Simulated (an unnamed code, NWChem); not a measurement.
# AlNH4Cl2: results and run times by method

AlNH4Cl2 has 8 atoms, and is taken here as neutral and with spin multiplicity 1. A geometry optimisation at the PBE0-D4/6-31G* level (80 basis functions) took 2.0 min in the unnamed code, on 1 thread of an Arm Neoverse V1.

Neighbour distances at the start include: Al–Cl 2.10 Å, Al–N 1.87 Å, Cl–H 1.34 Å, Al–H 1.57 Å. No bond of normal length joins AlNH3Cl and HCl, which come within 2.25 Å. Geometry optimisation, run with the unnamed code. Settings: 6-31G* (80 functions). PBE0-D4 took 2.0 min on 1 thread of an Arm Neoverse V1. Result: energy −1219.64193 hartree, dipole 6.61 D.

Another geometry was used too. Neighbour distances include: Al–Cl 2.10 Å, Al–N 1.76 Å, Cl–H 1.28 Å, Al–H 1.57 Å. No bond of normal length joins AlNH3Cl and HCl, which come within 2.81 Å. Single point, run with NWChem 7.3.0. Settings: cc-pVDZ, B97-D. Result: energy −1220.08159 hartree.

The PBE0-D4/6-31G* run was launched with `dft run input.yaml --threads 1 --pin off --max-ram 2048MiB --backend cpu --events-out ev --progress --plain --runs-dir out`.

Each time is the wall time of a single run on a host shared with other jobs, which makes it rough. The times of the unnamed code are those of a development build of December 2026. Unless noted, its times include a search for a lower state from other starts. The results hold for the settings shown, and need not be converged.
